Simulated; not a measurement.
How long does HSE06 take for PNO?

The system is a crystal of composition PNO. A run at the HSE06 level (6 atoms, 4×4×4 k mesh) finished in 26 s, on 4 threads of an Arm Neoverse V2. Every run below took under a minute.

Cell: 6 atoms, space group I2_12_12_1, edges of 4.793 Å, angles of 124.7°, 120.3° and 85.8°, 12.42 Å³ per atom. Single points with forces, stress and bands on a path, run with an electronic-structure code. Settings: no spin polarisation. Each run used 4 threads of an Arm Neoverse V2.

Method  Basis        k mesh  Gap (eV)  Pressure (GPa)  Largest force (eV/Å)  Wall time  Notes
PBE     PAW, 420 eV  8×8×8   5.25      6.2             0.387                 6.8 s
r²SCAN  PAW, 500 eV  8×8×8   5.81      0.0             0.003                 11 s       also fields on a grid
HSE06   PAW, 420 eV  4×4×4   6.74      −0.6            0.151                 26 s
PBE0    PAW, 420 eV  4×4×4   7.51      −0.7            0.154                 26 s

No ratio to PBE is drawn for r²SCAN, HSE06 or PBE0, since the runs differ in settings.

Starting cell: 6 atoms, space group I2_12_12_1, edges of 4.852 Å, angles of 124.2°, 120° and 86.4°, 12.98 Å³ per atom. Relaxations of cell and atoms, run with an electronic-structure code. Settings: an 8×8×8 k mesh; no spin polarisation. Each run used 4 threads of an Arm Neoverse V2.

Method  Basis        Relaxed volume (Å³/atom)  Gap (eV)  Wall time
PBEsol  PAW, 420 eV  12.59                     5.09      31 s
r²SCAN  PAW, 500 eV  12.42                     5.81      56 s

No cost ratio is given, since the runs differ in settings.

The HSE06 run was launched with:
    dft run input.yaml --threads 4 --pin off --max-ram 5529MiB --backend cpu --events-out ev --progress --plain --runs-dir out

Times are wall-clock times, each measured once on a host shared with other jobs, which makes it rough. The times of the program are those of a development build of December 2026. Gaps are read on the k mesh, which can miss the band edges. The results hold for the settings shown, and need not be converged.
